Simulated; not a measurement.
Timings for C2H6AlInO: HF and r²SCAN

C2H6AlInO has 11 atoms, and is taken here as neutral and with spin multiplicity 1. A run at the r²SCAN-D4/def2-SVP level (116 basis functions) finished in 1.2 s, on 2 threads of an Intel Xeon 6975P-C (Granite Rapids). Every run below took under ten seconds.

Neighbour distances include: In–Al 2.91 Å, Al–O 1.66 Å, Al–C 2.00 Å, C–C 1.33 Å. Single points, computed with an electronic-structure code. Each one ran with 2 threads of an Intel Xeon 6975P-C (Granite Rapids).

Method     Basis                     Energy (hartree)  Wall time  Notes
r²SCAN-D4  def2-SVP (116 functions)  −587.36412        1.2 s      no search from other starts; core potential
HF         STO-3G (57 functions)     −6073.92246       0.36 s

No cost ratio is given, since the runs differ in settings.

The r²SCAN-D4/def2-SVP run was launched with:
    dft run input.yaml --threads 2 --pin off --max-ram 4350MiB --events-out events.jsonl --progress --plain --runs-dir runs

Times are wall-clock times, each measured once on a host shared with other jobs, which makes it rough. The times of the program are those of a development build of December 2026. Unless noted, its times include a search for a lower state from other starts. Results belong to these settings; their convergence is not shown here.
